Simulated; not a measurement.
YAgSe2 at 4 levels of theory: results, times and hardware

The system is a crystal of composition YAgSe2. A run at the HSE06 level (16 atoms, 4×2×2 k mesh) took 2.8 min, on one NVIDIA H100 GPU and 2 threads of an AMD EPYC 7R13 (Zen 3). Every run below took under five minutes.

Cell: 16 atoms, space group P2_12_12_1, edges of 4.245, 6.820 and 13.783 Å, angles of 90°, 24.94 Å³ per atom. Single points with forces, stress and bands on a path, computed with an electronic-structure code. Settings: no spin polarisation. Hardware for each run: one NVIDIA H100 GPU and 2 threads of an AMD EPYC 7R13 (Zen 3).

Method  Basis        k mesh  Gap (eV)  Pressure (GPa)  Largest force (eV/Å)  Wall time  Notes
PBE     PAW, 420 eV  6×4×2   1.23      0.8             0.046                 15 s
r²SCAN  PAW, 500 eV  6×4×2   1.58      0.0             0.003                 14 s       also fields on a grid
HSE06   PAW, 420 eV  4×2×2   2.06      0.1             0.100                 2.8 min
PBE0    PAW, 420 eV  4×2×2   2.74      0.1             0.099                 3.9 min

No ratio to PBE is drawn for r²SCAN, HSE06 or PBE0, since the runs differ in settings.

Starting cell: 16 atoms, space group P2_12_12_1, edges of 4.287, 6.808 and 13.807 Å, angles of 90°, 25.19 Å³ per atom. Relaxation of cell and atoms, run with an electronic-structure code. Settings: plane waves to 500 eV with PAW; a 6×4×2 k mesh; no spin polarisation. r²SCAN took 35 s on one NVIDIA H100 GPU and 2 threads of an AMD EPYC 7R13 (Zen 3). Result: relaxed volume 24.94 Å³/atom, gap 1.58 eV.

Each time is the wall time of a single run on a shared host, where other jobs can slow it. Other jobs may have used the GPU too. The program was a development build of December 2026, and later builds may differ in speed. Gaps are read on the k mesh, which can miss the band edges. The results hold for the settings shown, and need not be converged.
